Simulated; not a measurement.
# Timings for ZnAl15O24: PBE, HSE06 and more

The system is a supercell of composition ZnAl15O24 with a charge of +1 per cell. A run at the HSE06 level (40 atoms, 1×1×1 shifted k mesh) needed 6.1 s, on one NVIDIA H100 GPU and 2 threads of an AMD EPYC 7R13 (Zen 3), building on an earlier run.

Cell: 40 atoms, edges of 5.181, 10.361 and 10.361 Å, angles of 55.3°, 8.76 Å³ per atom. Single points with forces, run with an electronic-structure code. Settings: a 1×1×1 shifted k mesh; no spin polarisation. Each one ran with one NVIDIA H100 GPU and 2 threads of an AMD EPYC 7R13 (Zen 3).
- LDA (plane waves to 420 eV with PAW (an earlier set)): 2.4 s; gap 0.06 eV, largest force 0.130 eV/Å
- PBE (plane waves to 550 eV with PAW (an earlier set)): 2.6 s; gap 0.05 eV, largest force 0.012 eV/Å
- r²SCAN (plane waves to 500 eV with PAW (an earlier set)): 2.3 s; gap 0.07 eV, largest force 0.094 eV/Å
- HSE06 (plane waves to 420 eV with PAW (an earlier set); started from an earlier run; also populations and analysis of states): 6.1 s; gap 0.61 eV, largest force 0.270 eV/Å

No ratio to PBE is drawn for r²SCAN or HSE06, since the runs differ in settings. From LDA to HSE06 the gap goes from 0.06 to 0.61 eV. At one k point in this cell, the results of HSE06 may be off.

Times are wall-clock times, each measured once on a host shared with other jobs, which makes it rough. Other jobs may have used the GPU too. The program was a development build of December 2026, and later builds may differ in speed. Gaps lie between the cell's highest filled and lowest empty level on the k mesh. The 1×1×1 mesh is coarse, and a denser one would cost more. Results belong to these settings; their convergence is not shown here.
